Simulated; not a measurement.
# The cost of calculations on B2SiHCl

B2SiHCl (SMILES [Si]=BBCl) has 5 atoms, and is taken here as neutral and with spin multiplicity 3, which need not be its ground state. A run at the r²SCAN-D4/def2-SVP level (69 basis functions) finished in 5.1 s, on 1 thread of an Intel Xeon Platinum 8488C (Sapphire Rapids). Every run below took under ten seconds.

Neighbour distances: B–Cl 1.78 Å, B–Si 1.85 Å, B–B 1.58 Å, B–H 1.19 Å. Single points, run with an electronic-structure code. Settings: unrestricted. Hardware for each run: 1 thread of an Intel Xeon Platinum 8488C (Sapphire Rapids).

| Method | Basis | Energy (hartree) | Wall time | Notes |
| --- | --- | --- | --- | --- |
| r²SCAN-D4 | def2-SVP (69 functions) | −799.51854 | 5.1 s | no search from other starts |
| HF | STO-3G (29 functions) | −789.39145 | 0.52 s |  |

No ratio is drawn from the two times, since the runs differ in settings.

The r²SCAN-D4/def2-SVP run was launched with `dft run input.yaml --threads 1 --pin off --max-ram 2610MiB --events-out events.jsonl --progress --plain --runs-dir runs`.

Times are wall-clock times, each measured once on a shared host, where other jobs can slow it. The program was a development build of December 2026, and later builds may differ in speed. Unless noted, its times include a search for a lower state from other starts. Results belong to these settings; their convergence is not shown here.
